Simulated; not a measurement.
# What PBEsol and r²SCAN cost for LiVO2

The system is a crystal of composition LiVO2. A relaxation at fixed volume at the r²SCAN+U level (4 atoms, 10×10×10 k mesh) took 23 s, on 4 threads of an Arm Neoverse V1, building on an earlier run. Every run below took under a minute.

Starting cell: 4 atoms, space group R-3m, edges of 4.976 Å, angles of 34°, 8.58 Å³ per atom. Relaxations at fixed volume, run with an electronic-structure code. Further output: populations. Settings: a 10×10×10 k mesh; spin-polarised; started from an earlier run. Each one ran with 4 threads of an Arm Neoverse V1.
- PBEsol-D3(BJ)+U (plane waves to 420 eV with PAW; U = 3.25 eV on V): 12 s; gap 1.67 eV, net moment 2.00 μB
- revPBE-D3(BJ)+U (plane waves to 420 eV with PAW; U = 3.25 eV on V): 11 s; gap 1.94 eV, net moment 2.00 μB
- r²SCAN+U (plane waves to 500 eV with PAW; U = 1.25 eV on V): 23 s; gap 1.22 eV, net moment 2.00 μB

No ratio to PBEsol-D3(BJ)+U is drawn for r²SCAN+U, since the runs differ in settings.

The r²SCAN+U run was launched with `dft run input.yaml --threads 4 --pin off --max-ram 8192MiB --backend cpu --events-out ev --progress --plain --runs-dir out`.

Times are wall-clock times, each measured once on a host shared with other jobs, which makes it rough. The times of the program are those of a development build of December 2026. Gaps are read on the k mesh, which can miss the band edges. Results belong to these settings; their convergence is not shown here.
